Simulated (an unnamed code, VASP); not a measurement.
# WS2 at 2 levels of theory: results, times and hardware

The system is a crystal of composition WS2. A relaxation of cell and atoms at the r²SCAN+rVV10 level (6 atoms, 6×6×6 k mesh) finished in 2.1 min in the unnamed code, on 2 threads of an Arm Neoverse V1.

Starting cell: 6 atoms, space group C2/c, edges of 4.832, 4.832 and 6.301 Å, angles of 115.6°, 115.6° and 91.2°, 19.27 Å³ per atom. Relaxation of cell and atoms, computed with the unnamed code. Settings: plane waves to 500 eV with PAW; a 6×6×6 k mesh; no spin polarisation. r²SCAN+rVV10 took 2.1 min on 2 threads of an Arm Neoverse V1. Result: relaxed volume 19.62 Å³/atom, no gap.

Starting cell: 6 atoms, space group C2/c, edges of 4.497, 4.497 and 6.429 Å, angles of 109.9°, 109.9° and 90°, 18.99 Å³ per atom. Relaxation of cell and atoms, run with VASP 6.6.1. Settings: plane waves to 500 eV with PAW (S, W_sv); a 6×6×4 k mesh; no spin polarisation; PBEsol. Result: relaxed volume 19.30 Å³/atom, no gap.

The r²SCAN+rVV10 run was launched with `dft run input.yaml --threads 2 --pin off --max-ram 2211MiB --backend cpu --events-out ev --progress --plain --runs-dir out`.

Each time is the wall time of a single run on a shared host, where other jobs can slow it. The unnamed code was a development build of December 2026, and later builds may differ in speed. The results hold for the settings shown, and need not be converged.
